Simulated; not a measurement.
# C2H10SSi2 at 3 levels of theory: results, times and hardware

C2H10SSi2 (SMILES CCS[SiH2][SiH3]) has 15 atoms, and is taken here as neutral and with spin multiplicity 1. A run at the CCSD(T)/def2-SVP level (132 basis functions) took 11 s, on 4 threads of an Arm Neoverse V1.

Neighbour distances include: Si–S 2.16 Å, Si–Si 2.36 Å, C–S 1.85 Å, C–C 1.52 Å. Single points, run with an electronic-structure code. Each one ran with 4 threads of an Arm Neoverse V1.

| Method | Basis | Energy (hartree) | Correlation energy (hartree) | Wall time | Notes |
| --- | --- | --- | --- | --- | --- |
| MP2 | def2-TZVPP (328 functions) | −1057.81914 | −0.78764 | 7.8 s | 17 frozen orbitals |
| CCSD(T) | def2-SVP (132 functions) | −1057.33338 | −0.73245 | 11 s | 17 frozen orbitals |

No ratio is drawn from the two times, since the runs differ in settings.

Another geometry was used too. Neighbour distances include: Si–S 2.15 Å, Si–Si 2.30 Å, C–S 1.83 Å, C–C 1.52 Å. Single point, computed with an electronic-structure code. Settings: def2-SVP (132 functions); no search from other starts. r²SCAN-D4 took 1.9 s on 4 threads of an Arm Neoverse V1. Result: energy −1058.91840 hartree.

The CCSD(T)/def2-SVP run was launched with `dft run input.yaml --threads 4 --pin off --max-ram 7830MiB --events-out events.jsonl --progress --plain --runs-dir runs`.

Times are wall-clock times, each measured once on a shared host, where other jobs can slow it. The program was a development build of December 2026, and later builds may differ in speed. Unless noted, its times include a search for a lower state from other starts. Results belong to these settings; their convergence is not shown here.
